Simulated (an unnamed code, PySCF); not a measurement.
# How long does CCSD(T) take for C3H6N2O2Si?

C3H6N2O2Si (SMILES CC(=O)O[SiH](N)C#N) has 14 atoms, and is taken here as neutral and with spin multiplicity 1. A run at the CCSD(T)/def2-SVP level (146 basis functions) finished in 32 s in the unnamed code, on 4 threads of an Arm Neoverse V2.

Neighbour distances include: Si–O 1.73 Å, Si–N 1.70 Å, Si–C 1.86 Å, C–O 1.22 to 1.34 Å. Single points, run with the unnamed code. Hardware for each run: 4 threads of an Arm Neoverse V2.

| Method | Basis | Energy (hartree) | Correlation energy (hartree) | Wall time | Notes |
| --- | --- | --- | --- | --- | --- |
| MP2 | def2-TZVPP (343 functions) | −666.38758 | −1.45067 | 9.0 s | 12 frozen orbitals |
| CCSD(T) | def2-SVP (146 functions) | −665.63105 | −1.25269 | 32 s | 12 frozen orbitals |

No ratio is drawn from the two times, since the runs differ in settings.

Another geometry was used too. Neighbour distances include: Si–O 1.66 Å, Si–N 1.71 Å, Si–C 1.88 Å, C–O 1.20 to 1.33 Å. NMR calculation with field gradients, run with PySCF 2.14.0 (with in-house routines). Settings: pcSseg-1 (173 functions); density fitting; PBE0. Result: mean C shielding 78.0 ppm, mean H shielding 29.21 ppm, HOMO–LUMO gap 7.39 eV.

Another geometry was used too. Neighbour distances include: Si–O 1.66 Å, Si–N 1.71 Å, Si–C 1.87 Å, C–O 1.20 to 1.33 Å. Single point, run with the unnamed code. Settings: def2-SVP (146 functions); no search from other starts. r²SCAN-D4 took 1.8 s on 4 threads of an Arm Neoverse V2. Result: energy −666.85091 hartree.

The CCSD(T)/def2-SVP run was launched with `dft run input.yaml --threads 4 --pin off --max-ram 7830MiB --events-out events.jsonl --progress --plain --runs-dir runs`.

Each time is the wall time of a single run on a host shared with other jobs, which makes it rough. The times of the unnamed code are those of a development build of December 2026. Unless noted, its times include a search for a lower state from other starts. Results belong to these settings; their convergence is not shown here.
